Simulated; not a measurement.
# K3ScF6: results and run times by method

The system is a periodic cell of composition K3ScF6. A relaxation of cell and atoms at the r²SCAN+rVV10 level (10 atoms, 4×4×4 k mesh) took 76 s, on 4 threads of an Arm Neoverse V1. Every run below took under five minutes.

Starting cell: 10 atoms, edges of 6.362, 6.362 and 6.612 Å, angles of 90.2°, 90.2° and 120°, 23.16 Å³ per atom. Relaxation of cell and atoms, run with an electronic-structure code. Settings: plane waves to 500 eV with PAW; a 4×4×4 k mesh; no spin polarisation. r²SCAN+rVV10 took 76 s on 4 threads of an Arm Neoverse V1. Result: relaxed volume 22.95 Å³/atom, gap 7.03 eV.

Starting cell: 10 atoms, space group C2, edges of 6.033, 6.033 and 6.034 Å, angles of 99.7°, 99.7° and 119.8°, 17.94 Å³ per atom. Relaxation of cell and atoms, run with an electronic-structure code. Settings: plane waves to 420 eV with PAW; a 4×4×4 k mesh; no spin polarisation. PBEsol took 4.4 min on 4 threads of an Arm Neoverse V1. Result: relaxed volume 23.16 Å³/atom, gap 6.42 eV.

The r²SCAN+rVV10 run was launched with `dft run input.yaml --threads 4 --pin off --max-ram 4608MiB --backend cpu --events-out ev --progress --plain --runs-dir out`.

Times are wall-clock times, each measured once on a shared host, where other jobs can slow it. The times of the program are those of a development build of December 2026. Gaps are read on the k mesh, which can miss the band edges. Results belong to these settings; their convergence is not shown here.
